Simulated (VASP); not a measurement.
# How long does r²SCAN take for Tl3Sn4?

The system is a supercell of composition Tl3Sn4. A run at the r²SCAN level (7 atoms, 4×3×3 shifted k mesh) needed 6.8 min in VASP, with 1 MPI rank on an AMD EPYC (Zen 5). Every run below took under ten minutes.

Cell: 7 atoms, edges of 5.173, 5.173 and 8.855 Å, angles of 90°, 33.85 Å³ per atom. Single point with forces and stress, run with VASP 6.6.1. Settings: plane waves to 400 eV with PAW (Sn_d, Tl_d); a 3×3×2 k mesh; no spin polarisation. PBE took 60 s with 1 MPI rank on an AMD EPYC (Zen 5). Result: no gap, pressure −0.8 GPa, largest force 0.008 eV/Å.

Another structure of this composition: 7 atoms, edges of 5.027, 6.765 and 6.758 Å, angles of 96.7°, 92.7° and 90.3°, 32.57 Å³ per atom. Single point with forces and stress, run with VASP 6.6.1. Settings: plane waves to 440 eV with PAW (Sn_d, Tl_d); a 4×3×3 shifted k mesh; no spin polarisation. r²SCAN took 6.8 min with 1 MPI rank on an AMD EPYC (Zen 5). Result: no gap, pressure 3.1 GPa, largest force 4.328 eV/Å.

The forces show that the atoms are well away from equilibrium. The time of r²SCAN includes a first step with PBE, which took 1.9 min.

Each step of the r²SCAN run was launched with `mpirun -np 1 vasp_std > vasp.out`.

Times are wall-clock times, each measured once on a shared host, where other jobs can slow it. Results belong to these settings; their convergence is not shown here.
